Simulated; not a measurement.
# W32HS64 at 3 levels of theory: results, times and hardware

The system is a supercell of composition W32HS64. A run at the HSE06 level (97 atoms, 1×1×1 shifted k mesh) needed 1.8 min, on one NVIDIA H100 GPU and 4 threads of an AMD EPYC 7R13 (Zen 3), building on an earlier run. Every run below took under five minutes.

Cell: 97 atoms, edges of 12.508, 12.508 and 12.165 Å, angles of 90°, 90° and 120°, 16.99 Å³ per atom. Single points with forces, run with an electronic-structure code. Settings: spin-polarised; total moment held. Each one ran with one NVIDIA H100 GPU and 4 threads of an AMD EPYC 7R13 (Zen 3).
- PBE (plane waves to 420 eV with PAW (an earlier set); 2×2×2 shifted mesh; started from an earlier run; also populations, field gradients and analysis of states): 41 s; gap 0.32 eV, largest force 0.053 eV/Å, net moment 1.00 μB
- r²SCAN (plane waves to 500 eV with PAW (an earlier set); 1×1×1 shifted mesh): 8.8 s; gap 0.58 eV, largest force 0.316 eV/Å, net moment 1.00 μB
- HSE06 (plane waves to 420 eV with PAW (an earlier set); 1×1×1 shifted mesh; started from an earlier run; also populations, field gradients and analysis of states): 1.8 min; largest force 0.532 eV/Å

No ratio to PBE is drawn for r²SCAN or HSE06, since the runs differ in settings. At one k point in this cell, the results of HSE06 may be off.

Times are wall-clock times, each measured once on a host shared with other jobs, which makes it rough. Other jobs may have used the GPU too. The program was a development build of December 2026, and later builds may differ in speed. With spin, its times can include a search for a lower state. Gaps lie between the cell's highest filled and lowest empty level on the k mesh. Results belong to these settings; their convergence is not shown here.
